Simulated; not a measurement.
C7H5O2Ru at 7 levels of theory: results, times and hardware

C7H5O2Ru has 15 atoms, and is taken here with a charge of −1 and with spin multiplicity 3, which need not be its ground state. A run at the MP2/def2-SVPD level (260 basis functions) needed 27 s, on 4 threads of an Arm Neoverse V1, building on an earlier run. Every run below took under five minutes.

Neighbour distances: Ru–C 1.84 to 2.56 Å, C–O 1.19 Å, C–C 1.42 to 1.43 Å, C–H 1.09 Å. Single points, run with an electronic-structure code. Settings: unrestricted; no search from other starts. Each run used 4 threads of an Arm Neoverse V1.

Method      Basis                       Energy (hartree)  Correlation energy (hartree)  Wall time  Notes
LDA         def2-TZVPD (424 functions)  −511.69984        –                             12 s       core potential; started from an earlier run
PBE-D4      def2-TZVPD (424 functions)  −514.93378        –                             22 s       core potential; started from an earlier run
r²SCAN-D4   def2-TZVPD (424 functions)  −515.19570        –                             41 s       core potential; started from an earlier run
HF          STO-3G (77 functions)       −4809.96030       –                             4.0 s
PBE0-D4     def2-TZVPD (424 functions)  −514.87523        –                             58 s       core potential; started from an earlier run
r²SCANh-D4  def2-TZVPD (424 functions)  −515.14003        –                             74 s       core potential; started from an earlier run
MP2         def2-SVPD (260 functions)   −513.35274        −1.86071                      27 s       9 frozen orbitals; core potential; started from an earlier run

No ratio to PBE-D4/def2-TZVPD is drawn for the higher levels, because of different settings or a start from an earlier run. The highest filled level lies above zero in at least one run, where the extra charge is then held only by the finite basis. ⟨S²⟩ of the unrestricted determinant reaches 2.87, against 2.00 for a pure spin state.

The MP2/def2-SVPD run was launched with:
    dft run in.yaml --threads 4 --pin off --events-out ev --progress --plain --max-ram 8704MiB

Times are wall-clock times, each measured once on a shared host, where other jobs can slow it. The program was a development build of December 2026, and later builds may differ in speed. Results belong to these settings; their convergence is not shown here.
